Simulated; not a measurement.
# Timings for C2H7AlO: r²SCAN, CCSD(T) and more

C2H7AlO (SMILES C[O][AlH][CH3]) has 11 atoms, and is taken here as neutral and with spin multiplicity 1. A run at the CCSD(T)/def2-SVP level (95 basis functions) finished in 4.5 s, on 2 threads of an Arm Neoverse V1. Every run below took under ten seconds.

Neighbour distances include: Al–O 1.71 Å, Al–C 1.95 Å, C–O 1.40 Å, Al–H 1.59 Å. Single points, run with an electronic-structure code. Each one ran with 2 threads of an Arm Neoverse V1.

| Method | Basis | Energy (hartree) | Correlation energy (hartree) | Wall time | Notes |
| --- | --- | --- | --- | --- | --- |
| MP2 | def2-TZVPP (233 functions) | −397.38210 | −0.67465 | 3.9 s | 8 frozen orbitals |
| CCSD(T) | def2-SVP (95 functions) | −397.04165 | −0.60125 | 4.5 s | 8 frozen orbitals |

No cost ratio is given, since the runs differ in settings.

Another geometry was used too. Neighbour distances include: Al–O 1.65 Å, Al–C 1.99 Å, C–O 1.40 Å, Al–H 1.53 Å. Single point, computed with an electronic-structure code. Settings: def2-SVP (95 functions); no search from other starts. r²SCAN-D4 took 1.6 s on 2 threads of an Arm Neoverse V1. Result: energy −397.79761 hartree.

The CCSD(T)/def2-SVP run was launched with `dft run input.yaml --threads 2 --pin off --max-ram 4350MiB --events-out events.jsonl --progress --plain --runs-dir runs`.

Times are wall-clock times, each measured once on a shared host, where other jobs can slow it. The times of the program are those of a development build of December 2026. Unless noted, its times include a search for a lower state from other starts. Results belong to these settings; their convergence is not shown here.
